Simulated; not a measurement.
In2Sb3: results and run times by method

In2Sb3 has 5 atoms, and is taken here as neutral and with spin multiplicity 2. A run at the CCSD(T)/def2-SVP level (130 basis functions) finished in 3.1 min, on 4 threads of an Arm Neoverse V2, building on an earlier run.

Neighbour distances: Sb–Sb 2.79 Å, In–Sb 3.02 to 3.39 Å, In–In 3.51 Å. Single points, computed with an electronic-structure code. Settings: unrestricted; no search from other starts; core potential; started from an earlier run. Each run used 4 threads of an Arm Neoverse V2.

Method     Basis                      Energy (hartree)  Correlation energy (hartree)  Dipole (D)  Wall time  Notes
PBE-D4     def2-TZVP (250 functions)  −1101.23720       –                             –           8.5 s
r²SCAN-D4  def2-TZVP (250 functions)  −1101.64164       –                             1.24        24 s       also forces
HF         def2-TZVP (250 functions)  −1096.35154       –                             –           89 s
BHLYP-D4   def2-TZVP (250 functions)  −1100.86427       –                             –           1.7 min
PBE0-D4    def2-TZVP (250 functions)  −1101.24686       –                             –           29 s
MP2        def2-TZVP (250 functions)  −1097.93088       −1.57931                      –           28 s       20 frozen orbitals
RPA@PBE    def2-TZVP (250 functions)  −1098.37679       −2.11332                      –           27 s       20 frozen orbitals
CCSD(T)    def2-SVP (130 functions)   −1096.86984       −0.54844                      –           3.1 min    20 frozen orbitals

No ratio to PBE-D4/def2-TZVP is drawn for the higher levels, because of different settings or a start from an earlier run. ⟨S²⟩ of the unrestricted determinant reaches 1.45, against 0.75 for a pure spin state.

The CCSD(T)/def2-SVP run was launched with:
    dft run in.yaml --threads 4 --pin off --events-out ev --progress --plain --max-ram 4787MiB

Each time is the wall time of a single run on a shared host, where other jobs can slow it. The times of the program are those of a development build of December 2026. The results hold for the settings shown, and need not be converged.
